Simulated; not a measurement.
# MgSiNH5O at 11 levels of theory: results, times and hardware

MgSiNH5O (SMILES [NH2][Mg][O][SiH3]) has 9 atoms, and is taken here as neutral and with spin multiplicity 1. A run at the CCSD(T)/def2-SVP level (89 basis functions) needed 13 s, on 1 thread of an Intel Xeon 6975P-C (Granite Rapids).

Neighbour distances include: Si–O 1.61 Å, Mg–O 1.79 Å, Mg–N 1.88 Å, Si–H 1.49 Å. Single points, computed with an electronic-structure code. Settings: def2-SVP (89 functions). Each run used 1 thread of an Intel Xeon 6975P-C (Granite Rapids).

| Method | Energy (hartree) | Correlation energy (hartree) | HOMO–LUMO gap (eV) | Wall time | Notes |
| --- | --- | --- | --- | --- | --- |
| PBE | −621.95274 | – | 3.27 | 3.3 s |  |
| revPBE | −622.23288 | – | 3.31 | 3.3 s |  |
| r²SCAN | −622.26619 | – | 4.00 | 5.4 s |  |
| HF | −620.60897 | – | 10.83 | 1.3 s |  |
| B3LYP | −622.43477 | – | 4.82 | 3.9 s |  |
| PBE0 | −622.00975 | – | 5.35 | 4.5 s |  |
| ωB97M-V | −622.30352 | – | 9.01 | 38 s |  |
| B2PLYP | −622.02633 | – | – | 6.3 s | 8 frozen orbitals |
| MP2 | −621.10772 | −0.49874 | – | 1.5 s | 8 frozen orbitals |
| RPA@PBE | −621.38926 | −0.81614 | – | 6.0 s | 8 frozen orbitals |
| CCSD(T) | −621.15366 | −0.54469 | – | 13 s | 8 frozen orbitals |

On like hardware and at like settings, B2PLYP took about 1.9 times as long as PBE, MP2 about 0.44 times and RPA@PBE about 1.8 times. A ratio under one can come from fewer iterations or a quieter host. No ratio to PBE is drawn for CCSD(T), since the runs differ in settings. MP2 gives 92 % of the correlation energy of CCSD(T).

The CCSD(T) run was launched with `dft run run.yaml --threads 1 --pin off --max-ram 2610MiB --events-out events.jsonl --progress --plain --runs-dir runs`.

Each time is the wall time of a single run on a shared host, where other jobs can slow it. The program was a development build of December 2026, and later builds may differ in speed. Unless noted, its times include a search for a lower state from other starts. Results belong to these settings; their convergence is not shown here.
